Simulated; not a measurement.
# What HF and r²SCAN cost for GeSiHSF

GeSiHSF (SMILES F[Si]#[S]#[GeH]) has 5 atoms, and is taken here as neutral and with spin multiplicity 1. A run at the r²SCAN-D4/def2-SVP level (87 basis functions) took 1.5 s, on 2 threads of an Arm Neoverse V2. Every run below took under ten seconds.

Neighbour distances: Ge–S 2.20 Å, Si–S 2.20 Å, Si–F 1.63 Å, Ge–H 1.75 Å. Single points, run with an electronic-structure code. Each run used 2 threads of an Arm Neoverse V2.
- r²SCAN-D4 (def2-SVP, 87 functions; no search from other starts): 1.5 s; energy −2864.53710 hartree
- HF (STO-3G, 42 functions): 0.18 s; energy −2829.11708 hartree

No cost ratio is given, since the runs differ in settings.

The r²SCAN-D4/def2-SVP run was launched with `dft run input.yaml --threads 2 --pin off --max-ram 4350MiB --events-out events.jsonl --progress --plain --runs-dir runs`.

Each time is the wall time of a single run on a shared host, where other jobs can slow it. The times of the program are those of a development build of December 2026. Unless noted, its times include a search for a lower state from other starts. The results hold for the settings shown, and need not be converged.
